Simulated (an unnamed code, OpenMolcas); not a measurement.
Timings for C5H10S: PBE, CCSD(T) and more

C5H10S has 16 atoms, and is taken here with a charge of +1 and with spin multiplicity 2. A run at the CCSD(T)/def2-TZVPP level (337 basis functions) took 60 s in the unnamed code, on one NVIDIA H100 GPU and 2 threads of an AMD EPYC 7R13 (Zen 3).

Neighbour distances: C–S 1.80 Å, C–C 1.52 Å, C–H 1.09 to 1.10 Å. Single points, computed with the unnamed code. Settings: unrestricted. Hardware for each run: one NVIDIA H100 GPU and 2 threads of an AMD EPYC 7R13 (Zen 3).

Method     Basis                       Energy (hartree)  Correlation energy (hartree)  Wall time  Notes
PBE-D4     def2-TZVPP (337 functions)  −594.10282        –                             19 s
r²SCAN-D4  def2-TZVPP (337 functions)  −594.39093        –                             21 s
B3LYP-D4   def2-TZVPP (337 functions)  −594.57740        –                             8.5 s
PBE0-D4    def2-TZVPP (337 functions)  −594.16774        –                             9.0 s
ωB97M-V    def2-TZVPP (337 functions)  −594.40023        –                             18 s
B2PLYP     def2-TZVPP (337 functions)  −594.21445        –                             14 s       10 frozen orbitals
MP2        def2-QZVPP (655 functions)  −593.59522        −1.06102                      10 s       10 frozen orbitals
CCSD(T)    def2-TZVPP (337 functions)  −593.62206        −1.10793                      60 s       10 frozen orbitals

No ratio to PBE-D4/def2-TZVPP is drawn for the higher levels, because of different settings or searches for a lower state.

Neighbour distances: C–S 1.80 Å, C–C 1.52 Å, C–H 1.09 to 1.10 Å. Single points, computed with OpenMolcas 26.06. Settings: 6-31G* (108 functions); unrestricted. Hardware for each run: 1 thread of an Arm Neoverse V1.

Method  Energy (hartree)
PBE     −593.97790
r²SCAN  −594.27343
HF      −592.40679
B3LYP   −594.44256

The CCSD(T)/def2-TZVPP run was launched with:
    dft run in.yaml --threads 2 --pin off --events-out ev --progress --plain --max-ram 32768MiB --backend cuda --devices 0, --max-vram 18GiB

Each time is the wall time of a single run on a host shared with other jobs, which makes it rough. Other jobs may have used the GPU too. The unnamed code was a development build of December 2026, and later builds may differ in speed. Unless noted, its times include a search for a lower state from other starts. Results belong to these settings; their convergence is not shown here.
